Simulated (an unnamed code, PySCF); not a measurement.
# What CCSD(T) cost for C7H7N

C7H7N (SMILES C#CC1CCC1C#N) has 15 atoms, and is taken here as neutral and with spin multiplicity 1. A run at the CCSD(T)/def2-SVP level (147 basis functions) finished in 1.9 min in the unnamed code, on 2 threads of an Intel Xeon at 2.5 GHz (Skylake/Cascade Lake).

Neighbour distances: C–N 1.14 Å, C–C 1.20 to 1.56 Å, C–H 1.05 to 1.09 Å. TDDFT calculations with polarisability, computed with PySCF 2.14.0 (with in-house routines). Settings: def2-SVPD (216 functions); density fitting. Each run used 1 thread of an Arm Neoverse V2.
- PBE (3 singlets and 2 triplets; Tamm–Dancoff): lowest singlet excitation 6.03 eV, HOMO–LUMO gap 5.98 eV
- PBE0 (6 singlets and 2 triplets): lowest singlet excitation 6.44 eV, HOMO–LUMO gap 8.22 eV

Another geometry was used too. Neighbour distances: C–N 1.16 Å, C–C 1.21 to 1.58 Å, C–H 1.07 to 1.10 Å. Single points, computed with the unnamed code. Each run used 2 threads of an Intel Xeon at 2.5 GHz (Skylake/Cascade Lake).
- MP2 (def2-TZVPP, 346 functions; 8 frozen orbitals): 51 s; energy −324.91629 hartree, correlation energy −1.30209 hartree
- CCSD(T) (def2-SVP, 147 functions; 8 frozen orbitals): 1.9 min; energy −324.42772 hartree, correlation energy −1.17366 hartree

No ratio is drawn from the two times, since the runs differ in settings.

Neighbour distances: C–N 1.14 Å, C–C 1.20 to 1.56 Å, C–H 1.05 to 1.09 Å. Single point, run with the unnamed code. Settings: def2-SVP (147 functions); no search from other starts. r²SCAN-D4 took 5.7 s on 2 threads of an Intel Xeon at 2.5 GHz (Skylake/Cascade Lake). Result: energy −325.14917 hartree, HOMO–LUMO gap 6.67 eV.

The CCSD(T)/def2-SVP run was launched with `dft run input.yaml --threads 2 --pin off --max-ram 5220MiB --events-out events.jsonl --progress --plain --runs-dir runs`.

Times are wall-clock times, each measured once on a host shared with other jobs, which makes it rough. The times of the unnamed code are those of a development build of December 2026. Unless noted, its times include a search for a lower state from other starts. The results hold for the settings shown, and need not be converged.
